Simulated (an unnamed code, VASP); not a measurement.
# The cost of calculations on RbCaI3

The system is a crystal of composition RbCaI3. A relaxation of cell and atoms at the r²SCAN+rVV10 level (10 atoms, 4×4×4 k mesh) finished in 6.7 min in the unnamed code, on 4 threads of an Arm Neoverse N1.

Starting cell: 10 atoms, space group R3c, edges of 8.489 Å, angles of 60.2°, 43.44 Å³ per atom. Relaxation of cell and atoms, computed with the unnamed code. Settings: plane waves to 500 eV with PAW; a 4×4×4 k mesh; no spin polarisation. r²SCAN+rVV10 took 6.7 min on 4 threads of an Arm Neoverse N1. Result: relaxed volume 43.80 Å³/atom, gap 4.35 eV.

The cell is the same as at the start above. Single point with forces and stress, computed with VASP 6.6.1. Settings: plane waves to 500 eV with PAW (Ca_sv, I, Rb_sv); a 4×4×4 k mesh; no spin polarisation. PBEsol result: gap 3.87 eV, pressure 0.1 GPa.

The r²SCAN+rVV10 run was launched with `dft run input.yaml --threads 4 --pin off --max-ram 4608MiB --backend cpu --events-out ev --progress --plain --runs-dir out`.

Each time is the wall time of a single run on a host shared with other jobs, which makes it rough. The times of the unnamed code are those of a development build of December 2026. Gaps are read on the k mesh, which can miss the band edges. The results hold for the settings shown, and need not be converged.
